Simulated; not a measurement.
CH3BCuF at 3 levels of theory: results, times and hardware

CH3BCuF has 7 atoms, and is taken here as neutral and with spin multiplicity 1. A run at the CCSD(T)/def2-TZVP level (156 basis functions) took 53 s, on 2 threads of an Intel Xeon Platinum 8488C (Sapphire Rapids). Every run below took under a minute.

Neighbour distances include: Cu–C 1.98 Å, Cu–B 2.14 Å, B–F 1.28 Å, B–C 1.43 Å. Single points, computed with an electronic-structure code. Each run used 2 threads of an Intel Xeon Platinum 8488C (Sapphire Rapids).

Method     Basis                    Energy (hartree)  HOMO–LUMO gap (eV)  Wall time  Notes
r²SCAN-D4  def2-SVP (88 functions)  −1804.66493       3.41                1.4 s      no search from other starts
HF         STO-3G (36 functions)    −1781.82952       –                   1.1 s

No ratio is drawn from the two times, since the runs differ in settings.

Another geometry was used too. Neighbour distances include: Cu–C 2.03 Å, Cu–B 2.05 Å, B–F 1.28 Å, B–C 1.43 Å. Single point, computed with an electronic-structure code. Settings: def2-TZVP (156 functions). CCSD(T) (8 frozen orbitals) took 53 s on 2 threads of an Intel Xeon Platinum 8488C (Sapphire Rapids). Result: energy −1803.89151 hartree, correlation energy −1.19399 hartree.

The CCSD(T)/def2-TZVP run was launched with:
    dft run input.yaml --threads 2 --pin off --max-ram 4350MiB --events-out events.jsonl --progress --plain --runs-dir runs

Each time is the wall time of a single run on a shared host, where other jobs can slow it. The program was a development build of December 2026, and later builds may differ in speed. Unless noted, its times include a search for a lower state from other starts. The results hold for the settings shown, and need not be converged.
